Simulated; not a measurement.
# PdSb2 at 2 levels of theory: results, times and hardware

The system is a crystal of composition PdSb2. A relaxation of the atoms at the r²SCAN level (6 atoms, 5×4×7 k mesh) needed 2.4 min, on 2 threads of an Arm Neoverse V1, building on an earlier run.

Starting cell: 6 atoms, space group Pnnm, edges of 5.157, 6.281 and 3.841 Å, angles of 90°, 20.74 Å³ per atom. Relaxation of the atoms, run with an electronic-structure code. Further output: DOS, Bader charges, populations and fields on a grid. Settings: plane waves to 500 eV with PAW; a 5×4×7 k mesh; no spin polarisation; started from an earlier run. r²SCAN took 2.4 min on 2 threads of an Arm Neoverse V1. Result: no gap.

Starting cell: 6 atoms, space group Pnnm, edges of 5.425, 6.636 and 4.081 Å, angles of 90°, 24.48 Å³ per atom. Relaxation of cell and atoms, run with an electronic-structure code. Further output: fields on a grid. Settings: plane waves to 420 eV with PAW; an 8×6×10 k mesh; no spin polarisation. PBE took 6.8 min on 1 thread of an Arm Neoverse V1. Result: relaxed volume 24.48 Å³/atom, no gap.

The r²SCAN run was launched with `dft run input.yaml --threads 2 --pin off --max-ram 2560MiB --backend cpu --events-out ev --progress --plain --runs-dir out`.

Times are wall-clock times, each measured once on a shared host, where other jobs can slow it. The times of the program are those of a development build of December 2026. Results belong to these settings; their convergence is not shown here.
